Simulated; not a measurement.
CH2AlLiTe at 6 levels of theory: results, times and hardware

CH2AlLiTe has 6 atoms, and is taken here as neutral and with spin multiplicity 1. A run at the CCSD(T)/def2-TZVPP level (170 basis functions) finished in 90 s, on 2 threads of an Arm Neoverse N1. Every run below took under five minutes.

Neighbour distances include: Al–Te 2.52 Å, C–Te 2.19 Å, Al–C 2.18 Å, Li–Al 2.50 Å. Single points, computed with an electronic-structure code. Settings: def2-TZVPP (170 functions); core potential. Each one ran with 2 threads of an Arm Neoverse N1.

Method     Energy (hartree)  Correlation energy (hartree)  HOMO–LUMO gap (eV)  Wall time  Notes
PBE-D4     −557.10876        –                             –                   3.7 s
r²SCAN-D4  −557.36880        –                             –                   9.0 s
B3LYP-D4   −557.44550        –                             –                   5.5 s
PBE0-D4    −557.15474        –                             3.76                5.5 s
ωB97M-V    −557.24736        –                             –                   18 s
CCSD(T)    −556.19762        −0.77331                      –                   90 s       10 frozen orbitals

With matching settings and hardware, r²SCAN-D4 took about 2.5 times as long as PBE-D4, ωB97M-V about 4.9 times and CCSD(T) about 25 times.

The CCSD(T) run was launched with:
    dft run in.yaml --threads 2 --pin off --events-out ev --progress --plain --max-ram 4352MiB

Each time is the wall time of a single run on a host shared with other jobs, which makes it rough. The times of the program are those of a development build of December 2026. Unless noted, its times include a search for a lower state from other starts. The results hold for the settings shown, and need not be converged.
